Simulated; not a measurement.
# Cu6Al: results and run times by method

Cu6Al has 7 atoms, and is taken here with a charge of −1 and with spin multiplicity 1. A run at the RPA@PBE/def2-SVPD level (228 basis functions) needed 18 s, on 4 threads of an Intel Xeon Platinum 8259CL (Cascade Lake), building on an earlier run. Every run below took under a minute.

Neighbour distances: Cu–Cu 2.38 to 2.52 Å, Cu–Al 2.47 to 2.63 Å. Single points, run with an electronic-structure code. Settings: no search from other starts; started from an earlier run. Hardware for each run: 4 threads of an Intel Xeon Platinum 8259CL (Cascade Lake).

| Method | Basis | Energy (hartree) | Correlation energy (hartree) | HOMO–LUMO gap (eV) | Wall time | Notes |
| --- | --- | --- | --- | --- | --- | --- |
| LDA | def2-TZVPD (331 functions) | −10068.33493 | – | 0.93 | 8.0 s |  |
| PBE-D4 | def2-TZVPD (331 functions) | −10084.30552 | – | 0.93 | 15 s | also forces |
| r²SCAN-D4 | def2-TZVPD (331 functions) | −10085.75236 | – | 1.10 | 31 s |  |
| PBE0-D4 | def2-TZVPD (331 functions) | −10084.23734 | – | 1.97 | 42 s |  |
| r²SCANh-D4 | def2-TZVPD (331 functions) | −10085.59578 | – | 1.51 | 49 s |  |
| B2PLYP | def2-TZVPD (331 functions) | −10083.87963 | – | – | 57 s | 59 frozen orbitals |
| MP2 | def2-SVPD (228 functions) | −10076.24414 | −2.14713 | – | 21 s | 59 frozen orbitals |
| RPA@PBE | def2-SVPD (228 functions) | −10076.57269 | −2.73211 | – | 18 s | 59 frozen orbitals |

No ratio to PBE-D4/def2-TZVPD is drawn for the higher levels, since the runs differ in settings.

The RPA@PBE/def2-SVPD run was launched with `dft run in.yaml --threads 4 --pin off --events-out ev --progress --plain --max-ram 4787MiB`.

Each time is the wall time of a single run on a host shared with other jobs, which makes it rough. The times of the program are those of a development build of December 2026. The results hold for the settings shown, and need not be converged.
